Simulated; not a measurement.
C5H14GeO at 3 levels of theory: results, times and hardware

C5H14GeO has 21 atoms, and is taken here with a charge of +1 and with spin multiplicity 2. A run at the PBE0-D4/def2-TZVP level (318 basis functions) took 16 s, on one NVIDIA H100 GPU and 2 threads of an AMD EPYC 7R13 (Zen 3). Every run below took under a minute.

Neighbour distances include: Ge–O 1.79 Å, Ge–C 1.94 to 1.95 Å, C–O 1.41 Å, C–C 1.52 Å. Single points, run with an electronic-structure code. Settings: def2-TZVP (318 functions); unrestricted; no search from other starts. Each one ran with one NVIDIA H100 GPU and 2 threads of an AMD EPYC 7R13 (Zen 3).

Method   Energy (hartree)  Wall time  Notes
LDA      −2345.39653       14 s       started from an earlier run
PBE-D4   −2350.33329       16 s       started from an earlier run
PBE0-D4  −2350.41497       16 s

No ratio to PBE-D4 is drawn for PBE0-D4, since the runs differ in settings. A busy host probably lengthened the runs of LDA, PBE-D4 and PBE0-D4.

The PBE0-D4 run was launched with:
    dft run in.yaml --threads 2 --pin off --events-out ev --progress --plain --max-ram 32768MiB --backend cuda --devices 0, --max-vram 18GiB

Times are wall-clock times, each measured once on a host shared with other jobs, which makes it rough. Other jobs may have used the GPU too. The times of the program are those of a development build of December 2026. Results belong to these settings; their convergence is not shown here.
